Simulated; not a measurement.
# C2H5AlClFSi: results and run times by method

C2H5AlClFSi has 11 atoms, and is taken here as neutral and with spin multiplicity 1. A geometry optimisation at the PBE0-D4/def2-TZVP level (234 basis functions) finished in 4.9 min, on 4 threads of an Arm Neoverse V1.

Neighbour distances at the start include: Al–Si 2.41 Å, C–Cl 1.75 Å, Al–F 1.69 Å, Si–C 1.93 Å. Geometry optimisations, computed with an electronic-structure code.
- r²SCAN-D4 (def2-SVP, 121 functions): 2.4 min on 1 thread of an Arm Neoverse V1; energy −1170.60208 hartree, dipole 2.33 D
- PBE0-D4 (def2-TZVP, 234 functions): 4.9 min on 4 threads of an Arm Neoverse V1; energy −1170.76791 hartree, dipole 3.41 D

No ratio is drawn from the two times, since the runs differ in hardware and settings.

The PBE0-D4/def2-TZVP run was launched with `dft run in.yaml --threads 4 --pin off --events-out ev --progress --plain --max-ram 10444MiB`.

Times are wall-clock times, each measured once on a host shared with other jobs, which makes it rough. The program was a development build of December 2026, and later builds may differ in speed. Unless noted, its times include a search for a lower state from other starts. Results belong to these settings; their convergence is not shown here.
